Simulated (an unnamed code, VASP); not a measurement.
What r²SCAN cost for Mg2SbAs3

The system is a crystal of composition Mg2SbAs3. A relaxation of cell and atoms at the r²SCAN+rVV10 level (6 atoms, 6×6×6 k mesh) took 1.9 h in VASP, with 1 MPI rank on an Intel Xeon (Emerald Rapids).

Starting cell: 6 atoms, space group Imm2, edges of 7.380 Å, angles of 146.3°, 60° and 131.9°, 27.42 Å³ per atom. Relaxation of cell and atoms, computed with VASP 6.6.1. Settings: plane waves to 660 eV with PAW (As, Mg, Sb); a 6×6×6 k mesh; no spin polarisation. r²SCAN+rVV10 took 1.9 h with 1 MPI rank on an Intel Xeon (Emerald Rapids). Result: relaxed volume 27.30 Å³/atom, gap 0.12 eV.

The time of r²SCAN+rVV10 includes a first relaxation with PBE, which took 18 min.

Starting cell: 6 atoms, space group Imm2, edges of 7.009 Å, angles of 146.1°, 60.4° and 131.6°, 23.71 Å³ per atom. Relaxation of cell and atoms, computed with the unnamed code. Settings: plane waves to 420 eV with PAW; a 6×6×6 k mesh; no spin polarisation; PBEsol. Result: relaxed volume 27.42 Å³/atom, no gap.

Each step of the r²SCAN+rVV10 run was launched with:
    mpirun -np 1 vasp_std > vasp.out

Each time is the wall time of a single run on a shared host, where other jobs can slow it. Gaps are read on the k mesh, which can miss the band edges. The results hold for the settings shown, and need not be converged.
